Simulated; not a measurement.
# Timings for Si18N25: PBEsol and HSE06

The system is a supercell of composition Si18N25 with a charge of −3 per cell. A run at the HSE06 level (43 atoms, 1×1×1 shifted k mesh) finished in 42 s, on 7 threads of an Arm Neoverse V2.

Starting cell: 43 atoms, edges of 7.625, 7.625 and 8.731 Å, angles of 90°, 90° and 120°, 10.22 Å³ per atom. Relaxation of the atoms, computed with an electronic-structure code. Further output: populations. Settings: plane waves to 420 eV with PAW; a 1×1×1 shifted k mesh; no spin polarisation; symmetry off. PBEsol took 38 s on 7 threads of an Arm Neoverse V2. Result: gap 4.17 eV.

Cell: 43 atoms, edges of 7.625, 7.625 and 8.731 Å, angles of 90°, 90° and 120°, 10.22 Å³ per atom. Its atoms' positions may differ from those above. Single point with forces, populations and analysis of states, run with an electronic-structure code. Settings: plane waves to 420 eV with PAW; a 1×1×1 shifted k mesh; no spin polarisation; symmetry off. HSE06 took 42 s on 7 threads of an Arm Neoverse V2. Result: gap 5.67 eV, largest force 0.434 eV/Å.

The HSE06 run was launched with `dft run in.yaml --threads 7 --pin off --max-ram 13300MiB --runs-dir r --events-out ev --progress --plain`.

Each time is the wall time of a single run on a host shared with other jobs, which makes it rough. The program was a development build of December 2026, and later builds may differ in speed. Gaps lie between the cell's highest filled and lowest empty level on the k mesh. The 1×1×1 mesh is coarse, and a denser one would cost more. Results belong to these settings; their convergence is not shown here.
